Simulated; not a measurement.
# Al2SbN: results and run times by method

The system is a crystal of composition Al2SbN. A run at the HSE06 level (4 atoms, 4×4×4 k mesh) needed 13 s, on 4 threads of an Arm Neoverse V2.

Cell: 4 atoms, space group R3m, edges of 8.974 Å, angles of 19.8°, 18.17 Å³ per atom. Single points with forces and stress, run with an electronic-structure code. Settings: plane waves to 420 eV with PAW; no spin polarisation. Each one ran with 4 threads of an Arm Neoverse V2.
- PBE (6×6×6 mesh): 1.0 s; no gap, pressure 2.4 GPa, largest force 0.326 eV/Å
- HSE06 (4×4×4 mesh): 13 s; no gap, pressure −1.6 GPa, largest force 0.266 eV/Å

No cost ratio is given, since the runs differ in settings.

The HSE06 run was launched with `dft run input.yaml --threads 4 --pin off --max-ram 3686MiB --backend cpu --events-out ev --progress --plain --runs-dir out`.

Each time is the wall time of a single run on a host shared with other jobs, which makes it rough. The program was a development build of December 2026, and later builds may differ in speed. The 4×4×4 mesh is coarse, and a denser one would cost more. Results belong to these settings; their convergence is not shown here.
